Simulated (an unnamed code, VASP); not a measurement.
What PBE and B3LYP cost for Cu

The system is a crystal of composition Cu. A relaxation of cell and atoms at the B3LYP level (2 atoms, 6×6×6 k mesh) took 7.1 min in the unnamed code, on one NVIDIA H100 GPU and 2 threads of an AMD EPYC 7R13 (Zen 3).

Starting cell: 2 atoms, space group Cmcm, edges of 4.159, 4.159 and 2.475 Å, angles of 90°, 90° and 145.9°, 11.99 Å³ per atom. Relaxations of cell and atoms, run with the unnamed code. Settings: no spin polarisation.

Method  Basis        k mesh    Relaxed volume (Å³/atom)  Gap (eV)  Wall time  Hardware                                                 Notes
PBE-D4  PAW, 420 eV  11×11×11  11.98                     none      29 s       2 threads, Intel Xeon at 2.5 GHz (Skylake/Cascade Lake)
PBEsol  PAW, 420 eV  11×11×11  11.87                     none      38 s       2 threads, Intel Xeon at 2.5 GHz (Skylake/Cascade Lake)
r²SCAN  PAW, 500 eV  18×18×16  12.01                     none      9.8 min    1 thread, Intel Xeon at 2.5 GHz (Skylake/Cascade Lake)   also fields on a grid
B3LYP   PAW, 420 eV  6×6×6     13.15                     none      7.1 min    1 × NVIDIA H100 + 2 threads, AMD EPYC 7R13 (Zen 3)
HSE06   PAW, 420 eV  6×6×6     12.57                     none      4.9 min    2 threads, Arm Neoverse N1
PBE0    PAW, 420 eV  6×6×6     12.52                     none      2.9 min    1 × NVIDIA H100 + 2 threads, AMD EPYC 7R13 (Zen 3)

No ratio to PBE-D4 is drawn for the higher levels, since the runs differ in hardware and settings.

The cell is the same as at the start above. Single points with forces and stress, computed with VASP 6.6.1. Settings: plane waves to 520 eV with PAW (Cu); no spin polarisation.

Method  k mesh    Gap (eV)  Pressure (GPa)  Largest force (eV/Å)  Hardware
LDA     13×13×12  none      −6.8            0.049                 1 MPI rank, Intel Xeon Platinum 8259CL (Cascade Lake)
r²SCAN  13×13×12  none      0.9             0.008                 1 MPI rank, Intel Xeon Platinum 8259CL (Cascade Lake)
HF      6×6×6     none      27.3            0.262                 2 MPI ranks, Intel Xeon Platinum 8488C (Sapphire Rapids)
HSE06   6×6×6     none      6.8             0.062                 2 MPI ranks, Intel Xeon Platinum 8259CL (Cascade Lake)

Each step of the HSE06 (VASP) run was launched with:
    mpirun -np 2 vasp_std > vasp.out

Times are wall-clock times, each measured once on a shared host, where other jobs can slow it. Other jobs may have used the GPU too. The unnamed code was a development build of December 2026, and later builds may differ in speed. The 6×6×6 mesh is coarse, and a denser one would cost more. The results hold for the settings shown, and need not be converged.
